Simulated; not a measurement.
# What PBE and HSE06 cost for PdTeI2

The system is a periodic cell of composition PdTeI2. A run at the HSE06 level (8 atoms, 4×2×2 k mesh) finished in 4.5 min, on 4 threads of an Arm Neoverse V1.

Cell: 8 atoms, edges of 4.027, 6.997 and 9.342 Å, angles of 111.1°, 90.1° and 90°, 30.71 Å³ per atom. Single points with forces, stress and bands on a path, computed with an electronic-structure code. Settings: no spin polarisation. Hardware for each run: 4 threads of an Arm Neoverse V1.
- PBE (plane waves to 420 eV with PAW; 6×4×4 mesh): 29 s; no gap, pressure 1.8 GPa, largest force 0.172 eV/Å
- r²SCAN (plane waves to 500 eV with PAW; 6×4×4 mesh; also fields on a grid): 48 s; no gap, pressure 1.1 GPa, largest force 0.017 eV/Å
- HSE06 (plane waves to 420 eV with PAW; 4×2×2 mesh): 4.5 min; gap 0.18 eV, pressure −0.1 GPa, largest force 0.325 eV/Å

No ratio to PBE is drawn for r²SCAN or HSE06, since the runs differ in settings.

Starting cell: 8 atoms, edges of 4.024, 6.962 and 9.203 Å, angles of 111.9°, 90.1° and 90°, 29.90 Å³ per atom. Relaxation of cell and atoms, computed with an electronic-structure code. Settings: plane waves to 500 eV with PAW; a 6×4×4 k mesh; no spin polarisation. r²SCAN+rVV10 took 4.3 min on 4 threads of an Arm Neoverse V1. Result: relaxed volume 30.71 Å³/atom, gap 0.01 eV.

The HSE06 run was launched with `dft run input.yaml --threads 4 --pin off --max-ram 5529MiB --backend cpu --events-out ev --progress --plain --runs-dir out`.

Each time is the wall time of a single run on a shared host, where other jobs can slow it. The times of the program are those of a development build of December 2026. Gaps are read on the k mesh, which can miss the band edges. The results hold for the settings shown, and need not be converged.
